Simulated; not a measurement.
# Ca2Ge at 2 levels of theory: results, times and hardware

The system is a crystal of composition Ca2Ge. A run at the r²SCAN level (6 atoms, 12×12×6 k mesh) finished in 9.5 min, on 1 thread of an Arm Neoverse V1.

Cell: 6 atoms, space group P6_3/mmc, edges of 5.131, 5.131 and 7.055 Å, angles of 90°, 90° and 120°, 26.80 Å³ per atom. Single points with forces, stress, bands on a path, DOS, Bader charges and populations, computed with an electronic-structure code. Settings: a 12×12×6 k mesh; no spin polarisation. Each one ran with 1 thread of an Arm Neoverse V1.

| Method | Basis | Gap (eV) | Pressure (GPa) | Wall time | Notes |
| --- | --- | --- | --- | --- | --- |
| PBEsol | PAW, 420 eV | none | −1.7 | 5.5 min | also fields on a grid |
| r²SCAN | PAW, 500 eV | none | −0.8 | 9.5 min |  |

No ratio is drawn from the two times, since the runs differ in settings.

Starting cell: 6 atoms, space group P6_3/mmc, edges of 4.709, 4.709 and 5.963 Å, angles of 90°, 90° and 120°, 19.09 Å³ per atom. Relaxation of cell and atoms, run with an electronic-structure code. Settings: plane waves to 500 eV with PAW; a 6×6×4 k mesh; no spin polarisation. r²SCAN took 2.4 min on 1 thread of an Arm Neoverse V2. Result: relaxed volume 26.32 Å³/atom, no gap.

The r²SCAN (single point) run was launched with `dft run input.yaml --threads 1 --pin off --max-ram 2560MiB --backend cpu --events-out ev --progress --plain --runs-dir out`.

Times are wall-clock times, each measured once on a shared host, where other jobs can slow it. The program was a development build of December 2026, and later builds may differ in speed. Results belong to these settings; their convergence is not shown here.
